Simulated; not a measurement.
# Timings for Si2Te4: PBE, RPA@PBE and more

Si2Te4 has 6 atoms, and is taken here with a charge of −1 and with spin multiplicity 2. A run at the RPA@PBE/def2-SVPD level (188 basis functions) took 19 s, on 4 threads of an Arm Neoverse V1, building on an earlier run.

Neighbour distances: Si–Te 2.36 to 2.67 Å. Single points, computed with an electronic-structure code. Settings: unrestricted; no search from other starts. Each run used 4 threads of an Arm Neoverse V1.

| Method | Basis | Energy (hartree) | Correlation energy (hartree) | Wall time | Notes |
| --- | --- | --- | --- | --- | --- |
| LDA | def2-SVP (140 functions) | −1647.28876 | – | 1.9 s | core potential; started from an earlier run |
| PBE-D4 | def2-SVP (140 functions) | −1650.82438 | – | 4.1 s | core potential; started from an earlier run; also forces |
| r²SCAN-D4 | def2-SVP (140 functions) | −1651.49708 | – | 11 s | core potential; started from an earlier run |
| HF | STO-3G (126 functions) | −26759.87198 | – | 10 s |  |
| PBE0-D4 | def2-SVP (140 functions) | −1650.93916 | – | 4.8 s | core potential; started from an earlier run |
| ωB97X-V | def2-SVP (140 functions) | −1650.92639 | – | 21 s | core potential; started from an earlier run |
| B2PLYP | def2-SVP (140 functions) | −1649.72813 | – | 9.5 s | 26 frozen orbitals; core potential; started from an earlier run |
| MP2 | def2-SVPD (188 functions) | −1646.54856 | −0.67194 | 12 s | 26 frozen orbitals; core potential; started from an earlier run |
| RPA@PBE | def2-SVPD (188 functions) | −1646.87062 | −1.07062 | 19 s | 26 frozen orbitals; core potential; started from an earlier run |

No ratio to PBE-D4/def2-SVP is drawn for the higher levels, since the runs differ in settings.

The RPA@PBE/def2-SVPD run was launched with `dft run in.yaml --threads 4 --pin off --events-out ev --progress --plain --max-ram 4787MiB`.

Times are wall-clock times, each measured once on a shared host, where other jobs can slow it. The times of the program are those of a development build of December 2026. Results belong to these settings; their convergence is not shown here.
